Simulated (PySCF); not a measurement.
How long does ωB97X take for CH5AuClSi?

CH5AuClSi has 9 atoms, and is taken here with a charge of +1 and with spin multiplicity 1. A run at the ωB97X-D3(BJ)/def2-TZVPD level (214 basis functions) needed 25 s in PySCF, on 1 thread of an Arm Neoverse N1. Every run below took under a minute.

Neighbour distances include: Au–Cl 2.36 Å, Si–Cl 2.23 Å, Si–C 1.84 Å, Si–H 1.48 Å. Single points, computed with PySCF 2.14.0 (with in-house routines). Settings: density fitting; core potential. Hardware for each run: 1 thread of an Arm Neoverse N1.

Method        Basis                         Energy (hartree)  HOMO–LUMO gap (eV)  Wall time
BP86-D3(BJ)   ma-def2-TZVP (191 functions)  −926.56841        2.42                29 s
ωB97X-D3(BJ)  def2-TZVPD (214 functions)    −926.45532        9.31                25 s

No cost ratio is given, since the runs differ in settings.

Each time is the wall time of a single run on a host shared with other jobs, which makes it rough. Results belong to these settings; their convergence is not shown here.
